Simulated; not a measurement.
# CH5AlSi: results and run times by method

CH5AlSi has 8 atoms, and is taken here with a charge of +1 and with spin multiplicity 2. A run at the r²SCAN-D4/def2-SVP level (75 basis functions) took 3.6 s, on 1 thread of an Intel Xeon Platinum 8259CL (Cascade Lake). Every run below took under ten seconds.

Neighbour distances include: Al–Si 2.83 Å, Si–C 1.87 Å, Al–C 2.06 Å, Si–H 1.48 Å. Single points, run with an electronic-structure code. Settings: unrestricted. Each one ran with 1 thread of an Intel Xeon Platinum 8259CL (Cascade Lake).
- r²SCAN-D4 (def2-SVP, 75 functions; no search from other starts): 3.6 s; energy −572.38568 hartree
- HF (STO-3G, 28 functions): 0.28 s; energy −564.68799 hartree

No cost ratio is given, since the runs differ in settings.

The r²SCAN-D4/def2-SVP run was launched with `dft run input.yaml --threads 1 --pin off --max-ram 2610MiB --events-out events.jsonl --progress --plain --runs-dir runs`.

Each time is the wall time of a single run on a host shared with other jobs, which makes it rough. The program was a development build of December 2026, and later builds may differ in speed. Unless noted, its times include a search for a lower state from other starts. Results belong to these settings; their convergence is not shown here.
